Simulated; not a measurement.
# CuN3H9F at 2 levels of theory: results, times and hardware

CuN3H9F has 14 atoms, and is taken here as neutral and with spin multiplicity 1. A run at the PBE0-D4/def2-TZVP level (223 basis functions) finished in 4.2 s, on 4 threads of an Arm Neoverse V1, building on an earlier run.

Neighbour distances: Cu–F 2.14 Å, Cu–N 1.93 to 1.97 Å, N–H 1.03 to 1.08 Å. No bond of normal length joins CuN2H6F and NH3, which come within 1.62 Å. Single points, computed with an electronic-structure code. Settings: def2-TZVP (223 functions); no search from other starts; started from an earlier run. Each one ran with 4 threads of an Arm Neoverse V1.
- PBE-D4: 2.3 s; energy −1909.71234 hartree, HOMO–LUMO gap 2.93 eV
- PBE0-D4: 4.2 s; energy −1909.71226 hartree, HOMO–LUMO gap 5.30 eV

No ratio is drawn from the two times, because of a start from an earlier run.

The PBE0-D4 run was launched with `dft run in.yaml --threads 4 --pin off --events-out ev --progress --plain --max-ram 4787MiB`.

Each time is the wall time of a single run on a host shared with other jobs, which makes it rough. The times of the program are those of a development build of December 2026. The results hold for the settings shown, and need not be converged.
